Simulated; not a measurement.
# Timings for SiHTeClF: HF and r²SCAN

SiHTeClF (SMILES Cl.F[Si][Te]) has 5 atoms, and is taken here as neutral and with spin multiplicity 2. A run at the r²SCAN-D4/def2-SVP level (81 basis functions) finished in 7.5 s, on 1 thread of an Arm Neoverse V2.

Neighbour distances: Si–Te 2.45 Å, Si–F 1.69 Å, Cl–H 1.28 Å. No bond of normal length joins HCl and SiTeF, which come within 1.95 Å. Single points, run with an electronic-structure code. Settings: unrestricted. Hardware for each run: 1 thread of an Arm Neoverse V2.
- r²SCAN-D4 (def2-SVP, 81 functions; no search from other starts; core potential): 7.5 s; energy −1117.87977 hartree
- HF (STO-3G, 51 functions): 7.8 s; energy −7385.91634 hartree

No ratio is drawn from the two times, since the runs differ in settings.

The r²SCAN-D4/def2-SVP run was launched with `dft run input.yaml --threads 1 --pin off --max-ram 2610MiB --events-out events.jsonl --progress --plain --runs-dir runs`.

Each time is the wall time of a single run on a host shared with other jobs, which makes it rough. The program was a development build of December 2026, and later builds may differ in speed. Unless noted, its times include a search for a lower state from other starts. Results belong to these settings; their convergence is not shown here.
